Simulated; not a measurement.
# C3H4LiMg at 2 levels of theory: results, times and hardware

C3H4LiMg (SMILES [CH2][C]12[Li]3[CH]1[MgH]32) has 9 atoms, and is taken here as neutral and with spin multiplicity 2. A run at the r²SCAN-D4/def2-SVP level (89 basis functions) took 6.3 s, on 2 threads of an Arm Neoverse N1.

Neighbour distances include: Mg–C 2.27 to 2.58 Å, Li–Mg 2.54 Å, C–C 1.28 to 1.33 Å, Li–C 2.28 to 2.29 Å. Single points, computed with an electronic-structure code. Settings: unrestricted. Each one ran with 2 threads of an Arm Neoverse N1.

| Method | Basis | Energy (hartree) | Wall time | Notes |
| --- | --- | --- | --- | --- |
| r²SCAN-D4 | def2-SVP (89 functions) | −323.96053 | 6.3 s | no search from other starts |
| HF | STO-3G (33 functions) | −318.87992 | 0.62 s |  |

No cost ratio is given, since the runs differ in settings.

The r²SCAN-D4/def2-SVP run was launched with `dft run input.yaml --threads 2 --pin off --max-ram 4350MiB --events-out events.jsonl --progress --plain --runs-dir runs`.

Each time is the wall time of a single run on a host shared with other jobs, which makes it rough. The program was a development build of December 2026, and later builds may differ in speed. Unless noted, its times include a search for a lower state from other starts. The results hold for the settings shown, and need not be converged.
